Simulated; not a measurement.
# How long does CCSD(T) take for B2Sb?

B2Sb has 3 atoms, and is taken here as neutral and with spin multiplicity 4, which need not be its ground state. A run at the CCSD(T)/def2-TZVPP level (112 basis functions) needed 10 s, on 2 threads of an Intel Xeon 6975P-C (Granite Rapids), building on an earlier run.

Neighbour distances: B–Sb 2.13 Å, B–B 1.73 Å. Single points, run with an electronic-structure code. Settings: unrestricted; no search from other starts; started from an earlier run. Each one ran with 2 threads of an Intel Xeon 6975P-C (Granite Rapids).

| Method | Basis | Energy (hartree) | Correlation energy (hartree) | Wall time | Notes |
| --- | --- | --- | --- | --- | --- |
| LDA | def2-TZVP (112 functions) | −288.82714 | – | 0.50 s | core potential |
| PBE-D4 | def2-TZVP (112 functions) | −289.67659 | – | 1.0 s | core potential |
| B97M-V | def2-TZVP (112 functions) | −289.77399 | – | 3.7 s | core potential |
| r²SCAN-D4 | def2-TZVP (112 functions) | −289.82436 | – | 1.9 s | core potential |
| HF | STO-3G (37 functions) | −6299.87227 | – | 0.45 s |  |
| B3LYP-D4 | def2-TZVP (112 functions) | −289.83806 | – | 1.6 s | core potential |
| CAM-B3LYP-D4 | def2-TZVP (112 functions) | −289.69081 | – | 2.4 s | core potential |
| HSE06-D4 | def2-TZVP (112 functions) | −289.68672 | – | 1.4 s | core potential |
| B2PLYP | def2-TZVP (112 functions) | −289.49206 | – | 2.5 s | 6 frozen orbitals; core potential |
| MP2 | def2-TZVP (112 functions) | −288.92405 | −0.46666 | 1.2 s | 6 frozen orbitals; core potential |
| RPA@PBE | def2-TZVP (112 functions) | −289.14577 | −0.72259 | 1.9 s | 6 frozen orbitals; core potential |
| CCSD(T) | def2-TZVPP (112 functions) | −288.95692 | −0.49953 | 10 s | 6 frozen orbitals; core potential |

No ratio to PBE-D4/def2-TZVP is drawn for the higher levels, because of different settings or a start from an earlier run. ⟨S²⟩ of the unrestricted determinant reaches 4.14, against 3.75 for a pure spin state. The T1 diagnostic reaches 0.046, so coupled cluster is less dependable here than usual.

The CCSD(T)/def2-TZVPP run was launched with `dft run in.yaml --threads 2 --pin off --events-out ev --progress --plain --max-ram 4352MiB`.

Each time is the wall time of a single run on a shared host, where other jobs can slow it. The program was a development build of December 2026, and later builds may differ in speed. Results belong to these settings; their convergence is not shown here.
